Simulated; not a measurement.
# The cost of calculations on AgSnSi

AgSnSi (SMILES [Si+]1=[Sn+][Ag-]1) has 3 atoms, and is taken here with a charge of +1 and with spin multiplicity 3, which need not be its ground state. A run at the CCSD(T)/def2-TZVPP level (148 basis functions) took 6.5 min, on 1 thread of an Intel Xeon at 2.5 GHz (Skylake/Cascade Lake). Every run below took under ten minutes.

Neighbour distances: Ag–Sn 2.92 Å, Sn–Si 2.55 Å, Ag–Si 2.54 Å. Single points, run with an electronic-structure code. Settings: unrestricted; core potential. Hardware for each run: 1 thread of an Intel Xeon at 2.5 GHz (Skylake/Cascade Lake).
- PBE0 (def2-TZVPD, 139 functions; also forces): 20 s; energy −650.40738 hartree
- CCSD(T) (def2-TZVPP, 148 functions; 9 frozen orbitals): 6.5 min; energy −649.21853 hartree, correlation energy −1.05136 hartree

No cost ratio is given, since the runs differ in settings. ⟨S²⟩ of the unrestricted determinant reaches 2.31, against 2.00 for a pure spin state.

The CCSD(T)/def2-TZVPP run was launched with `dft run input.yaml --threads 1 --pin off --max-ram 2610MiB --events-out events.jsonl --progress --plain --runs-dir runs`.

Each time is the wall time of a single run on a shared host, where other jobs can slow it. The times of the program are those of a development build of December 2026. Unless noted, its times include a search for a lower state from other starts. Results belong to these settings; their convergence is not shown here.
